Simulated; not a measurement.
# The cost of calculations on BeZnSiH2

BeZnSiH2 has 5 atoms, and is taken here as neutral and with spin multiplicity 3, which need not be its ground state. A run at the CCSD(T)/def2-TZVPP level (153 basis functions) needed 2.8 min, on 2 threads of an Arm Neoverse V2. Every run below took under five minutes.

Neighbour distances: Zn–Si 2.44 Å, Be–Si 2.13 Å, Si–H 1.50 Å, Be–H 1.34 Å. Single points, computed with an electronic-structure code. Settings: unrestricted. Hardware for each run: 2 threads of an Arm Neoverse V2.

| Method | Basis | Energy (hartree) | Correlation energy (hartree) | Dipole (D) | Wall time | Notes |
| --- | --- | --- | --- | --- | --- | --- |
| PBE0 | def2-TZVPD (134 functions) | −2084.36119 | – | 1.04 | 4.5 s | also forces |
| CCSD(T) | def2-TZVPP (153 functions) | −2083.44716 | −0.96065 | – | 2.8 min | 10 frozen orbitals |

No ratio is drawn from the two times, since the runs differ in settings.

The CCSD(T)/def2-TZVPP run was launched with `dft run input.yaml --threads 2 --pin off --max-ram 4350MiB --events-out events.jsonl --progress --plain --runs-dir runs`.

Each time is the wall time of a single run on a shared host, where other jobs can slow it. The times of the program are those of a development build of December 2026. Unless noted, its times include a search for a lower state from other starts. The results hold for the settings shown, and need not be converged.
